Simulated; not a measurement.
# C4H9FGeS: results and run times by method

C4H9FGeS (SMILES CSC1[CH2][GeH]([F])[CH2]1) has 16 atoms, and is taken here as neutral and with spin multiplicity 3, which need not be its ground state. A run at the PBE0/def2-SVPD level (240 basis functions) finished in 32 s, on 4 threads of an Arm Neoverse V1.

Neighbour distances include: Ge–F 1.77 Å, Ge–C 1.98 Å, C–S 1.82 to 1.84 Å, C–C 1.56 Å. Single point, computed with an electronic-structure code. Settings: def2-SVPD (240 functions); unrestricted. PBE0 took 32 s on 4 threads of an Arm Neoverse V1. Result: energy −2731.46711 hartree.

Another geometry was used too. Neighbour distances include: Ge–F 1.77 Å, Ge–C 2.01 Å, C–S 1.81 to 1.83 Å, C–C 1.54 Å. Single point, run with an electronic-structure code. Settings: def2-SVP (165 functions); unrestricted; no search from other starts. r²SCAN-D4 took 7.2 s on 4 threads of an Arm Neoverse V1. Result: energy −2731.94698 hartree.

The PBE0/def2-SVPD run was launched with `dft run input.yaml --threads 4 --pin off --max-ram 7830MiB --events-out events.jsonl --progress --plain --runs-dir runs`.

Each time is the wall time of a single run on a host shared with other jobs, which makes it rough. The times of the program are those of a development build of December 2026. Unless noted, its times include a search for a lower state from other starts. Results belong to these settings; their convergence is not shown here.
